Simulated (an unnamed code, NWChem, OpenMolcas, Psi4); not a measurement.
# Timings for InHCl: PBE, CCSD(T) and more

InHCl has 3 atoms, and is taken here with a charge of +1 and with spin multiplicity 1. A run at the CCSD(T)/def2-TZVPP level (106 basis functions) needed 15 s in the unnamed code, on 1 thread of an Arm Neoverse V2.

Neighbour distances: In–Cl 2.36 Å, In–H 1.77 Å. Single points, computed with the unnamed code.

| Method | Basis | Energy (hartree) | Correlation energy (hartree) | HOMO–LUMO gap (eV) | Wall time | Hardware | Notes |
| --- | --- | --- | --- | --- | --- | --- | --- |
| BLYP | def2-TZVPP (106 functions) | −650.61885 | – | 1.78 | 6.0 s | 1 thread, Arm Neoverse V2 | core potential |
| PBE | def2-TZVPP (106 functions) | −650.47202 | – | 1.89 | 5.4 s | 1 thread, Arm Neoverse V2 | core potential |
| r²SCAN | def2-TZVPP (106 functions) | −650.69333 | – | 2.24 | 11 s | 1 thread, Arm Neoverse V2 | core potential |
| HF | def2-TZVPP (106 functions) | −649.03738 | – | 9.89 | 3.3 s | 1 thread, Arm Neoverse V2 | core potential |
| B3LYP | def2-TZVPP (106 functions) | −650.73839 | – | 3.35 | 7.2 s | 1 thread, Arm Neoverse V2 | core potential |
| PBE0 | def2-TZVPP (106 functions) | −650.50209 | – | 3.88 | 7.2 s | 1 thread, Arm Neoverse V2 | core potential |
| ωB97M-V | def2-TZVPP (106 functions) | −650.57466 | – | 8.02 | 50 s | 1 thread, Arm Neoverse V2 | core potential |
| B2PLYP | def2-TZVPP (106 functions) | −650.31009 | – | – | 11 s | 1 thread, Arm Neoverse V2 | 9 frozen orbitals; core potential |
| MP2 | def2-TZVPP (106 functions) | −649.47996 | −0.44258 | – | 3.9 s | 1 thread, Arm Neoverse V2 | 9 frozen orbitals; core potential |
| RPA@PBE | def2-TZVPP (106 functions) | −649.69063 | −0.69381 | – | 11 s | 1 thread, Arm Neoverse V2 | 9 frozen orbitals; core potential |
| CCSD(T) | def2-TZVPP (106 functions) | −649.51665 | −0.47927 | – | 15 s | 1 thread, Arm Neoverse V2 | 9 frozen orbitals; core potential |
| CCSDT | STO-3G (37 functions) | −6137.92703 | −0.05007 | – | 1.1 s | 1 thread, Arm Neoverse V1 | 23 frozen orbitals |
| CCSDT(Q) | STO-3G (37 functions) | −6137.92721 | −0.05025 | – | 1.4 s | 1 thread, Arm Neoverse V1 | 23 frozen orbitals |
| CCSDTQ | STO-3G (37 functions) | −6137.92708 | −0.05012 | – | 23 s | 1 thread, Arm Neoverse V1 | 23 frozen orbitals |
| full CI | STO-3G (37 functions) | −6137.92705 | – | – | 2.5 s | 1 thread, Arm Neoverse V1 | 23 frozen orbitals |

On like hardware and at like settings, r²SCAN/def2-TZVPP took about 2.0 times as long as PBE/def2-TZVPP, ωB97M-V/def2-TZVPP about 9.3 times and B2PLYP/def2-TZVPP about 1.9 times. No ratio to PBE/def2-TZVPP is drawn for some of the others, because of different hardware or settings or searches for a lower state. MP2/def2-TZVPP gives 92 % of the correlation energy of CCSD(T)/def2-TZVPP.

The geometry is the same as above. Single points, computed with Psi4 1.11. Settings: def2-TZVPP (106 functions); core potential.

| Method | Energy (hartree) | Correlation energy (hartree) | HOMO–LUMO gap (eV) | Notes |
| --- | --- | --- | --- | --- |
| PBE | −650.47202 | – | 1.89 |  |
| r²SCAN | −650.69344 | – | 2.24 | also forces |
| HF | −649.03738 | – | 9.89 | also forces |
| ωB97M-V | −650.57469 | – | 8.02 |  |
| DSD-PBEP86 | −649.97343 | – | – | 9 frozen orbitals; density fitting for correlation |
| MP2 | −649.47996 | −0.44258 | – | 9 frozen orbitals |
| MP3 | −649.49280 | −0.45542 | – | 9 frozen orbitals |
| CCSD | −649.49887 | −0.46149 | – | 9 frozen orbitals |

No ratio to PBE is drawn for the higher levels, since the runs differ in hardware or settings. MP2 gives 96 % of the correlation energy of CCSD.

The geometry is the same as above. Single points, run with OpenMolcas 26.06. Settings: def2-TZVPP (106 functions); core potential. Each run used 1 thread of an Arm Neoverse V2.

| Method | Energy (hartree) | Correlation energy (hartree) | HOMO–LUMO gap (eV) | Notes |
| --- | --- | --- | --- | --- |
| PBE | −650.47202 | – | 1.89 |  |
| r²SCAN | −650.69322 | – | 2.24 |  |
| HF | −649.03738 | – | 9.89 |  |
| PBE0 | −650.50209 | – | 3.88 |  |
| B2PLYP | −650.31009 | – | – | 9 frozen orbitals |
| MP2 | −649.47996 | −0.44258 | – | 9 frozen orbitals |
| CCSD(T) | −649.51665 | −0.47927 | – | 9 frozen orbitals; Cholesky decomposition |

The geometry is the same as above. Single points, run with NWChem 7.3.0. Settings: def2-TZVPP (106 functions); core potential. Each run used 1 thread of an Intel Xeon at 2.3 GHz.

| Method | Energy (hartree) | Correlation energy (hartree) | HOMO–LUMO gap (eV) | Notes |
| --- | --- | --- | --- | --- |
| PBE | −650.47202 | – | 1.89 |  |
| HF | −649.03738 | – | 9.89 |  |
| PBE0 | −650.50210 | – | 3.88 |  |
| MP2 | −649.47996 | −0.44258 | – | 9 frozen orbitals |
| CCSD(T) | −649.51665 | −0.47927 | – | 9 frozen orbitals |

With matching settings and hardware, PBE0 took about as long as PBE. No ratio to PBE is drawn for MP2 or CCSD(T), since the runs differ in settings. MP2 gives 92 % of the correlation energy of CCSD(T).

The CCSD(T)/def2-TZVPP (unnamed code) run was launched with `dft run molecule.yaml --threads 1 --pin off --max-ram 3480MiB --events-out events.jsonl --progress --plain --runs-dir runs`.

Each time is the wall time of a single run on a shared host, where other jobs can slow it. The times of the unnamed code are those of a development build of December 2026. Unless noted, its times include a search for a lower state from other starts. The results hold for the settings shown, and need not be converged.
